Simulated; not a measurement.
# C3H7BN2Si at 2 levels of theory: results, times and hardware

C3H7BN2Si (SMILES Bc1[nH]cnc1[SiH3]) has 14 atoms, and is taken here as neutral and with spin multiplicity 1. A run at the r²SCAN-D4/def2-SVP level (137 basis functions) took 12 s, on 2 threads of an Intel Xeon at 2.5 GHz (Skylake/Cascade Lake). Every run below took under a minute.

Neighbour distances include: Si–C 1.87 Å, C–N 1.31 to 1.38 Å, C–C 1.40 Å, B–C 1.51 Å. Single points, run with an electronic-structure code. Each one ran with 2 threads of an Intel Xeon at 2.5 GHz (Skylake/Cascade Lake).
- r²SCAN-D4 (def2-SVP, 137 functions; no search from other starts): 12 s; energy −541.90904 hartree, HOMO–LUMO gap 3.89 eV
- HF (STO-3G, 46 functions): 2.9 s; energy −533.73611 hartree

No cost ratio is given, since the runs differ in settings. A busy host probably lengthened the run of HF/STO-3G.

The r²SCAN-D4/def2-SVP run was launched with `dft run input.yaml --threads 2 --pin off --max-ram 5220MiB --events-out events.jsonl --progress --plain --runs-dir runs`.

Each time is the wall time of a single run on a host shared with other jobs, which makes it rough. The program was a development build of December 2026, and later builds may differ in speed. Unless noted, its times include a search for a lower state from other starts. Results belong to these settings; their convergence is not shown here.
